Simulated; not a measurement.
# CH2Al2F at 2 levels of theory: results, times and hardware

CH2Al2F (SMILES [F][AlH][CH+][Al]) has 6 atoms, and is taken here with a charge of +1 and with spin multiplicity 3, which need not be its ground state. A run at the r²SCAN-D4/def2-SVP level (74 basis functions) finished in 4.8 s, on 1 thread of an AMD EPYC 7R43 (Zen 3). Every run below took under ten seconds.

Neighbour distances: Al–F 1.63 Å, Al–C 1.95 to 2.04 Å, Al–H 1.51 Å, C–H 1.12 Å. Single points, computed with an electronic-structure code. Settings: unrestricted. Hardware for each run: 1 thread of an AMD EPYC 7R43 (Zen 3).
- r²SCAN-D4 (def2-SVP, 74 functions; no search from other starts): 4.8 s; energy −623.32753 hartree
- HF (STO-3G, 30 functions): 0.49 s; energy −614.47719 hartree

No ratio is drawn from the two times, since the runs differ in settings.

The r²SCAN-D4/def2-SVP run was launched with `dft run input.yaml --threads 1 --pin off --max-ram 2610MiB --events-out events.jsonl --progress --plain --runs-dir runs`.

Times are wall-clock times, each measured once on a shared host, where other jobs can slow it. The program was a development build of December 2026, and later builds may differ in speed. Unless noted, its times include a search for a lower state from other starts. The results hold for the settings shown, and need not be converged.
